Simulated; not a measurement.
Timings for C4H6N2O: r²SCAN, CCSD(T) and more

C4H6N2O (SMILES Cc1nccn1O) has 13 atoms, and is taken here as neutral and with spin multiplicity 1. A run at the CCSD(T)/def2-SVP level (128 basis functions) took 38 s, on 2 threads of an Arm Neoverse V2.

Neighbour distances include: N–O 1.37 Å, C–N 1.32 to 1.38 Å, C–C 1.38 to 1.49 Å, O–H 0.97 Å. Single points, computed with an electronic-structure code. Hardware for each run: 2 threads of an Arm Neoverse V2.

Method   Basis                       Energy (hartree)  Correlation energy (hartree)  Wall time  Notes
MP2      def2-TZVPP (301 functions)  −340.07029        −1.28867                      13 s       7 frozen orbitals
CCSD(T)  def2-SVP (128 functions)    −339.51923        −1.12552                      38 s       7 frozen orbitals

No ratio is drawn from the two times, since the runs differ in settings.

Another geometry was used too. Neighbour distances include: N–O 1.38 Å, C–N 1.31 to 1.37 Å, C–C 1.36 to 1.48 Å, O–H 0.97 Å. Single point, computed with an electronic-structure code. Settings: def2-SVP (128 functions); no search from other starts. r²SCAN-D4 took 3.6 s on 2 threads of an Arm Neoverse V2. Result: energy −340.26042 hartree, HOMO–LUMO gap 5.61 eV.

The CCSD(T)/def2-SVP run was launched with:
    dft run input.yaml --threads 2 --pin off --max-ram 5220MiB --events-out events.jsonl --progress --plain --runs-dir runs

Each time is the wall time of a single run on a shared host, where other jobs can slow it. The times of the program are those of a development build of December 2026. Unless noted, its times include a search for a lower state from other starts. Results belong to these settings; their convergence is not shown here.
